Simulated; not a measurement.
# The cost of calculations on NaGePNH5

NaGePNH5 has 9 atoms, and is taken here as neutral and with spin multiplicity 1. A run at the r²SCAN-D4/def2-SVP level (104 basis functions) needed 3.6 s, on 2 threads of an Intel Xeon at 2.5 GHz (Skylake/Cascade Lake).

Neighbour distances include: Ge–P 2.36 Å, Na–Ge 2.89 Å, Na–P 2.80 Å, P–N 1.74 Å. Single points, computed with an electronic-structure code. Each one ran with 2 threads of an Intel Xeon at 2.5 GHz (Skylake/Cascade Lake).
- r²SCAN-D4 (def2-SVP, 104 functions; no search from other starts): 3.6 s; energy −2637.84276 hartree
- HF (STO-3G, 46 functions): 0.68 s; energy −2605.10842 hartree

No cost ratio is given, since the runs differ in settings.

The r²SCAN-D4/def2-SVP run was launched with `dft run input.yaml --threads 2 --pin off --max-ram 4350MiB --events-out events.jsonl --progress --plain --runs-dir runs`.

Times are wall-clock times, each measured once on a shared host, where other jobs can slow it. The program was a development build of December 2026, and later builds may differ in speed. Unless noted, its times include a search for a lower state from other starts. Results belong to these settings; their convergence is not shown here.
